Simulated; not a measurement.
# AlBSiAsH6F: results and run times by method

AlBSiAsH6F (SMILES F[B]([SiH3])[AlH][AsH2]) has 11 atoms, and is taken here as neutral and with spin multiplicity 1. A geometry optimisation at the B3LYP-D4/def2-SVP level (126 basis functions) took 3.1 min, on 2 threads of an Arm Neoverse V1.

Neighbour distances at the start include: Al–As 2.40 Å, B–Si 1.91 Å, Al–B 2.05 Å, B–F 1.45 Å. Geometry optimisations, run with an electronic-structure code. Settings: def2-SVP (126 functions).

| Method | Energy (hartree) | Dipole (D) | Wall time | Hardware |
| --- | --- | --- | --- | --- |
| B3LYP-D4 | −2895.67516 | 0.38 | 3.1 min | 2 threads, Arm Neoverse V1 |
| PBE0-D4 | −2894.93340 | 0.48 | 1.7 min | 2 threads, Intel Xeon 6975P-C (Granite Rapids) |

No cost ratio is given, since the runs differ in hardware.

The B3LYP-D4 run was launched with `dft run input.yaml --threads 2 --pin off --max-ram 3072MiB --backend cpu --events-out ev --progress --plain --runs-dir out`.

Each time is the wall time of a single run on a host shared with other jobs, which makes it rough. The times of the program are those of a development build of December 2026. Unless noted, its times include a search for a lower state from other starts. Results belong to these settings; their convergence is not shown here.
